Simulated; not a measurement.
# Timings for K8Nb7O24: r²SCAN and HSE06

The system is a supercell of composition K8Nb7O24 with a charge of −4 per cell. A run at the HSE06 level (39 atoms, 1×1×1 shifted k mesh) finished in 3.3 min, on 7 threads of an Arm Neoverse V2.

Cell: 39 atoms, edges of 7.973 Å, angles of 90°, 13.00 Å³ per atom. Single points with forces, populations and analysis of states, run with an electronic-structure code. Settings: a 1×1×1 shifted k mesh; spin-polarised; symmetry off. Each run used 7 threads of an Arm Neoverse V2.
- r²SCAN (plane waves to 500 eV with PAW): 42 s; gap 0.33 eV, largest force 0.099 eV/Å, net moment 1.00 μB
- HSE06 (plane waves to 420 eV with PAW): 3.3 min; gap 0.85 eV, largest force 0.610 eV/Å, net moment 1.00 μB

No ratio is drawn from the two times, since the runs differ in settings. At one k point in this cell, the results of HSE06 may be off.

The HSE06 run was launched with `dft run in.yaml --threads 7 --pin off --max-ram 13300MiB --runs-dir r --events-out ev --progress --plain`.

Times are wall-clock times, each measured once on a host shared with other jobs, which makes it rough. The times of the program are those of a development build of December 2026. With spin, its times can include a search for a lower state. Gaps lie between the cell's highest filled and lowest empty level on the k mesh. The 1×1×1 mesh is coarse, and a denser one would cost more. Results belong to these settings; their convergence is not shown here.
